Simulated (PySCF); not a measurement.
# How long does PBE0 take for C5H9FS2?

C5H9FS2 (SMILES CC1CC(F)CSS1) has 17 atoms, and is taken here as neutral and with spin multiplicity 1. An NMR calculation at the PBE0/pcSseg-1 level (195 basis functions) took 31 s in PySCF, on 1 thread of an Arm Neoverse V2. Every run below took under a minute.

Neighbour distances include: S–S 2.03 Å, C–S 1.82 to 1.84 Å, C–F 1.39 Å, C–C 1.52 to 1.53 Å. NMR calculations with field gradients, computed with PySCF 2.14.0 (with in-house routines). Settings: density fitting. Hardware for each run: 1 thread of an Arm Neoverse V2.
- BHandHLYP (def2-SVPD, 249 functions): 43 s; mean C shielding 148.3 ppm, mean H shielding 29.48 ppm, HOMO–LUMO gap 7.85 eV
- PBE0 (pcSseg-1, 195 functions): 31 s; mean C shielding 137.1 ppm, mean H shielding 29.17 ppm, HOMO–LUMO gap 6.17 eV

No ratio is drawn from the two times, since the runs differ in settings.

Times are wall-clock times, each measured once on a host shared with other jobs, which makes it rough. Results belong to these settings; their convergence is not shown here.
